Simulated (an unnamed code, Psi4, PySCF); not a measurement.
# The cost of calculations on C2H2Cl2

C2H2Cl2 has 6 atoms, and is taken here with a charge of +1 and with spin multiplicity 2. A run at the CCSD(T)/def2-TZVPP level (174 basis functions) needed 80 s in the unnamed code, on 4 threads of an Arm Neoverse V1.

Neighbour distances: C–Cl 1.71 Å, C–C 1.32 Å, C–H 1.08 Å. Single points, computed with the unnamed code. Settings: unrestricted.

| Method | Basis | Energy (hartree) | Correlation energy (hartree) | Wall time | Hardware | Notes |
| --- | --- | --- | --- | --- | --- | --- |
| PBE | def2-SVPD (110 functions) | −996.63364 | – | 14 s | 1 thread, Arm Neoverse V1 |  |
| SVWN5 | def2-SVPD (110 functions) | −993.42365 | – | 7.8 s | 1 thread, Arm Neoverse V1 |  |
| r²SCAN | def2-SVPD (110 functions) | −996.99719 | – | 33 s | 1 thread, Arm Neoverse V1 |  |
| HF | def2-SVPD (110 functions) | −995.19985 | – | 6.9 s | 1 thread, Arm Neoverse V1 |  |
| B3LYP | def2-SVPD (110 functions) | −997.13099 | – | 17 s | 1 thread, Arm Neoverse V1 |  |
| BHLYP | def2-SVPD (110 functions) | −997.04667 | – | 15 s | 1 thread, Arm Neoverse V1 |  |
| PBE0 | def2-SVPD (110 functions) | −996.70478 | – | 16 s | 1 thread, Arm Neoverse V1 |  |
| B2PLYP | def2-SVPD (110 functions) | −996.72979 | – | 17 s | 1 thread, Arm Neoverse V1 | 12 frozen orbitals |
| MP2 | def2-SVPD (110 functions) | −995.73311 | −0.53326 | 6.6 s | 1 thread, Arm Neoverse V1 | 12 frozen orbitals |
| CCSD(T) | def2-SVPD (110 functions) | −995.80018 | −0.60033 | 2.1 min | 1 thread, Arm Neoverse V1 | 12 frozen orbitals |
| CCSD(T) | def2-TZVPP (174 functions) | −996.33790 | −0.74155 | 80 s | 4 threads, Arm Neoverse V1 | 12 frozen orbitals |

No ratio to PBE/def2-SVPD is drawn for the higher levels, because of different hardware or settings or searches for a lower state. MP2/def2-SVPD gives 89 % of the correlation energy of CCSD(T)/def2-SVPD.

Neighbour distances: C–Cl 1.71 Å, C–C 1.32 Å, C–H 1.08 Å. Single points, run with Psi4 1.11. Settings: 6-311+G** (116 functions); unrestricted.

| Method | Energy (hartree) | Correlation energy (hartree) | Notes |
| --- | --- | --- | --- |
| PBE | −997.00660 | – | also forces |
| r²SCAN | −997.36673 | – |  |
| HF | −995.57094 | – | also forces |
| ωB97M-V | −997.39130 | – |  |
| DSD-PBEP86 | −996.62145 | – | 12 frozen orbitals; density fitting for correlation |
| MP2 | −996.10014 | −0.52920 | 12 frozen orbitals |
| MP3 | −996.13442 | −0.56348 | 12 frozen orbitals |

No ratio to PBE is drawn for the higher levels, since the runs differ in hardware and settings.

Neighbour distances: C–Cl 1.71 Å, C–C 1.32 Å, C–H 1.08 Å. Single points, run with PySCF 2.14.0. Settings: def2-SVPD (110 functions); unrestricted. Each one ran with 1 thread of an Arm Neoverse V1.

| Method | Energy (hartree) | Notes |
| --- | --- | --- |
| PBE | −996.63364 |  |
| r²SCAN | −996.99718 |  |
| B3LYP | −997.13099 |  |
| B2PLYP | −996.72979 | 12 frozen orbitals |

Neighbour distances: C–Cl 1.71 Å, C–C 1.32 Å, C–H 1.08 Å. Single point, computed with the unnamed code. Settings: STO-3G (30 functions); unrestricted. CCSDTQ (12 frozen orbitals) took 3.5 min on 1 thread of an Arm Neoverse V1. Result: energy −984.93973 hartree, correlation energy −0.17399 hartree.

The CCSD(T)/def2-TZVPP run was launched with `dft run in.yaml --threads 4 --pin off --events-out ev --progress --plain --max-ram 10444MiB`.

Each time is the wall time of a single run on a shared host, where other jobs can slow it. The times of the unnamed code are those of a development build of December 2026. Unless noted, its times include a search for a lower state from other starts. The results hold for the settings shown, and need not be converged.
